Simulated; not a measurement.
# How long does r²SCAN take for CsTlF3?

The system is a crystal of composition CsTlF3. A relaxation of cell and atoms at the r²SCAN+rVV10 level (10 atoms, 4×4×4 k mesh) finished in 91 s, on 4 threads of an Arm Neoverse V1. Every run below took under five minutes.

Starting cell: 10 atoms, space group R-3c, edges of 6.639 Å, angles of 60°, 20.70 Å³ per atom. Relaxation of cell and atoms, computed with an electronic-structure code. Settings: plane waves to 500 eV with PAW; a 4×4×4 k mesh; no spin polarisation. r²SCAN+rVV10 took 91 s on 4 threads of an Arm Neoverse V1. Result: relaxed volume 20.48 Å³/atom, no gap.

Starting cell: 10 atoms, space group R3c, edges of 6.827 Å, angles of 58.7°, 21.84 Å³ per atom. Relaxation of cell and atoms, run with an electronic-structure code. Further output: fields on a grid. Settings: plane waves to 420 eV with PAW; a 4×4×4 k mesh; no spin polarisation. PBEsol took 36 s on 4 threads of an Arm Neoverse V1. Result: relaxed volume 20.70 Å³/atom, no gap.

The r²SCAN+rVV10 run was launched with `dft run input.yaml --threads 4 --pin off --max-ram 4608MiB --backend cpu --events-out ev --progress --plain --runs-dir out`.

Each time is the wall time of a single run on a host shared with other jobs, which makes it rough. The times of the program are those of a development build of December 2026. Results belong to these settings; their convergence is not shown here.
